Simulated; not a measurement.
CH6BrNOSi at 8 levels of theory: results, times and hardware

CH6BrNOSi (SMILES N[SiH](Br)CO) has 11 atoms, and is taken here as neutral and with spin multiplicity 1. A run at the CCSD(T)/def2-TZVPP level (267 basis functions) finished in 10 s, on one NVIDIA H100 GPU and 2 threads of an AMD EPYC 7R13 (Zen 3). Every run below took under a minute.

Neighbour distances include: Si–Br 2.26 Å, Si–N 1.70 Å, Si–C 1.88 Å, C–O 1.42 Å. Single points, computed with an electronic-structure code.

Method     Basis                       Energy (hartree)  Correlation energy (hartree)  HOMO–LUMO gap (eV)  Dipole (D)  Wall time  Hardware                                            Notes
PBE-D4     def2-TZVPP (267 functions)  −3034.77423       –                             5.49                1.39        6.5 s      2 threads, AMD EPYC 7R13 (Zen 3)                    also forces
r²SCAN-D4  def2-TZVPP (267 functions)  −3035.37542       –                             6.24                1.42        10 s       2 threads, AMD EPYC 7R13 (Zen 3)                    also forces
B3LYP-D4   def2-TZVPP (267 functions)  −3035.57293       –                             7.39                1.44        12 s       2 threads, AMD EPYC 7R13 (Zen 3)                    also forces
PBE0-D4    def2-TZVPP (267 functions)  −3034.90184       –                             7.89                –           6.5 s      2 threads, AMD EPYC 7R13 (Zen 3)
ωB97M-V    def2-TZVPP (267 functions)  −3035.27563       –                             11.81               1.45        23 s       2 threads, AMD EPYC 7R13 (Zen 3)                    also forces
B2PLYP     def2-TZVPP (267 functions)  −3034.87164       –                             –                   –           12 s       2 threads, AMD EPYC 7R13 (Zen 3)                    17 frozen orbitals
MP2        def2-QZVPP (510 functions)  −3033.65576       −1.40023                      –                   –           4.4 s      1 × NVIDIA H100 + 2 threads, AMD EPYC 7R13 (Zen 3)  17 frozen orbitals
CCSD(T)    def2-TZVPP (267 functions)  −3033.28834       −1.09952                      –                   –           10 s       1 × NVIDIA H100 + 2 threads, AMD EPYC 7R13 (Zen 3)  17 frozen orbitals

No ratio to PBE-D4/def2-TZVPP is drawn for the higher levels, because of different hardware or settings or possibly different loads on the hosts.

Neighbour distances at the start include: Si–Br 2.30 Å, Si–N 1.73 Å, Si–C 1.90 Å, C–O 1.43 Å. Geometry optimisation, computed with an electronic-structure code. Settings: def2-TZVP (214 functions). PBE0-D4 took 16 s on one NVIDIA H100 GPU and 2 threads of an AMD EPYC 7R13 (Zen 3). Result: energy −3034.89761 hartree, dipole 1.43 D.

The CCSD(T)/def2-TZVPP run was launched with:
    dft run in.yaml --threads 2 --pin off --events-out ev --progress --plain --max-ram 22528MiB --backend cuda --devices 0, --max-vram 18GiB

Times are wall-clock times, each measured once on a shared host, where other jobs can slow it. Other jobs may have used the GPU too. The program was a development build of December 2026, and later builds may differ in speed. Unless noted, its times include a search for a lower state from other starts. Results belong to these settings; their convergence is not shown here.
